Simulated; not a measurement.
# TaPH4OClF3: results and run times by method

TaPH4OClF3 has 11 atoms, and is taken here as neutral and with spin multiplicity 1. A geometry optimisation at the PBE0-D4/def2-SVP level (144 basis functions) finished in 69 s, on 4 threads of an Arm Neoverse V2.

Neighbour distances at the start include: Ta–Cl 2.30 Å, Ta–F 1.85 to 1.90 Å, Ta–O 1.87 Å, P–H 1.42 to 1.44 Å. No bond of normal length joins TaHOClF3 and PH3, which come within 2.12 Å. Geometry optimisation, computed with an electronic-structure code. Settings: def2-SVP (144 functions); core potential. PBE0-D4 took 69 s on 4 threads of an Arm Neoverse V2. Result: energy −1234.83724 hartree, dipole 3.66 D.

Neighbour distances at the start include: Ta–Cl 2.31 Å, Ta–F 1.84 to 1.89 Å, Ta–O 1.97 Å, P–H 1.43 to 1.45 Å. No bond of normal length joins TaHOClF3 and PH3, which come within 2.22 Å. Geometry optimisation, run with an electronic-structure code. Settings: def2-SVP (144 functions); core potential. LDA took 61 s on 4 threads of an Intel Xeon Platinum 8259CL (Cascade Lake). Result: energy −1230.18540 hartree, dipole 3.39 D.

The PBE0-D4 run was launched with `dft run input.yaml --threads 4 --pin off --max-ram 5120MiB --backend cpu --events-out ev --progress --plain --runs-dir out`.

Times are wall-clock times, each measured once on a shared host, where other jobs can slow it. The program was a development build of December 2026, and later builds may differ in speed. Unless noted, its times include a search for a lower state from other starts. The results hold for the settings shown, and need not be converged.
